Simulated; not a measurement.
IrP2H11: results and run times by method

IrP2H11 has 14 atoms, and is taken here as neutral and with spin multiplicity 3, which need not be its ground state. A run at the RPA@PBE/def2-TZVP level (180 basis functions) took 12 s, on 2 threads of an Arm Neoverse V1, building on an earlier run. Every run below took under a minute.

Neighbour distances: Ir–P 2.31 Å, Ir–H 1.62 to 1.63 Å, P–H 1.43 to 1.44 Å, H–H 0.77 Å. No bond of normal length joins IrP2H9 and H2, which come within 2.89 Å. Single points, run with an electronic-structure code. Settings: def2-TZVP (180 functions); unrestricted; no search from other starts; core potential; started from an earlier run. Hardware for each run: 2 threads of an Arm Neoverse V1.

Method        Energy (hartree)  Correlation energy (hartree)  Wall time  Notes
PBE-D4        −793.36774        –                             6.5 s
B97M-V        −793.43229        –                             32 s
r²SCAN-D4     −793.64643        –                             13 s
CAM-B3LYP-D4  −793.59372        –                             12 s
PBE0-D4       −793.37225        –                             11 s
r²SCAN0-D4    −793.56421        –                             16 s
RPA@PBE       −792.59619        −1.39978                      12 s       10 frozen orbitals

No ratio to PBE-D4 is drawn for the higher levels, because of a start from an earlier run.

The RPA@PBE run was launched with:
    dft run in.yaml --threads 2 --pin off --events-out ev --progress --plain --max-ram 4352MiB

Each time is the wall time of a single run on a shared host, where other jobs can slow it. The times of the program are those of a development build of December 2026. The results hold for the settings shown, and need not be converged.
